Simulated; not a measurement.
# The cost of calculations on C2H5ClO3

C2H5ClO3 (SMILES COC(O)(O)Cl) has 11 atoms, and is taken here as neutral and with spin multiplicity 1. A run at the CCSD(T)/def2-TZVPP level (267 basis functions) took 5.7 min, on 4 threads of an Arm Neoverse V2.

Neighbour distances: C–Cl 1.83 Å, C–O 1.36 to 1.42 Å, O–H 0.96 Å, C–H 1.09 Å. Single points, run with an electronic-structure code. Each run used 4 threads of an Arm Neoverse V2.

| Method | Basis | Energy (hartree) | Correlation energy (hartree) | HOMO–LUMO gap (eV) | Dipole (D) | Wall time | Notes |
| --- | --- | --- | --- | --- | --- | --- | --- |
| BLYP-D4 | def2-TZVPP (267 functions) | −765.17679 | – | 6.20 | – | 2.7 s |  |
| revPBE-D4 | def2-TZVPP (267 functions) | −765.08222 | – | 6.29 | – | 2.5 s |  |
| B97M-V | def2-TZVPP (267 functions) | −765.04898 | – | 7.15 | – | 11 s |  |
| r²SCAN-D4 | def2-TZVPP (267 functions) | −765.05577 | – | 6.92 | 2.33 | 6.0 s | also forces |
| BHLYP-D4 | def2-TZVPP (267 functions) | −765.08177 | – | 11.36 | – | 4.2 s |  |
| HSE06-D4 | def2-TZVPP (267 functions) | −764.74018 | – | 8.20 | – | 3.8 s |  |
| PBE0-D4 | def2-TZVPP (267 functions) | −764.76263 | – | 8.99 | – | 3.8 s |  |
| B2PLYP | def2-TZVPP (267 functions) | −764.89056 | – | – | – | 7.5 s | 10 frozen orbitals |
| MP2 | def2-QZVPP (505 functions) | −764.24175 | −1.34238 | – | – | 26 s | 10 frozen orbitals |
| RPA@PBE | def2-TZVPP (267 functions) | −764.73832 | −1.93821 | – | – | 7.0 s | 10 frozen orbitals |
| CCSD(T) | def2-TZVPP (267 functions) | −764.19864 | −1.32582 | – | – | 5.7 min | 10 frozen orbitals |

On like hardware and at like settings, B2PLYP/def2-TZVPP took about 2.8 times as long as BLYP-D4/def2-TZVPP, RPA@PBE/def2-TZVPP about 2.6 times and CCSD(T)/def2-TZVPP about 130 times. No ratio to BLYP-D4/def2-TZVPP is drawn for r²SCAN-D4/def2-TZVPP or MP2/def2-QZVPP, since the runs differ in settings.

The CCSD(T)/def2-TZVPP run was launched with `dft run in.yaml --threads 4 --pin off --events-out ev --progress --plain --max-ram 10444MiB`.

Times are wall-clock times, each measured once on a host shared with other jobs, which makes it rough. The times of the program are those of a development build of December 2026. Unless noted, its times include a search for a lower state from other starts. The results hold for the settings shown, and need not be converged.
